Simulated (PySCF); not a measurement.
# How long does PBE0 take for C3H10SeSi?

C3H10SeSi (SMILES CCC[Se][SiH3]) has 15 atoms, and is taken here as neutral and with spin multiplicity 1. An NMR calculation at the PBE0/pcSseg-1 level (166 basis functions) needed 19 s in PySCF, on 1 thread of an Arm Neoverse V1. Every run below took under a minute.

Neighbour distances include: Si–Se 2.27 Å, C–Se 1.98 Å, C–C 1.52 Å, Si–H 1.45 to 1.46 Å. NMR calculations, run with PySCF 2.14.0 (with in-house routines). Settings: density fitting. Hardware for each run: 1 thread of an Arm Neoverse V1.

| Method | Basis | Mean C shielding (ppm) | Mean H shielding (ppm) | HOMO–LUMO gap (eV) | Wall time | Notes |
| --- | --- | --- | --- | --- | --- | --- |
| B97-D | def2-SVP (142 functions) | 164.6 | 29.33 | 4.83 | 12 s | continuum solvent, chloroform |
| HSE06 | def2-SVP (142 functions) | 170.8 | 29.30 | 5.95 | 40 s | also field gradients |
| PBE0 | pcSseg-1 (166 functions) | 160.1 | 29.11 | 6.64 | 19 s | also field gradients |

No ratio to B97-D/def2-SVP is drawn for HSE06/def2-SVP or PBE0/pcSseg-1, since the runs differ in settings.

Each time is the wall time of a single run on a host shared with other jobs, which makes it rough. Results belong to these settings; their convergence is not shown here.
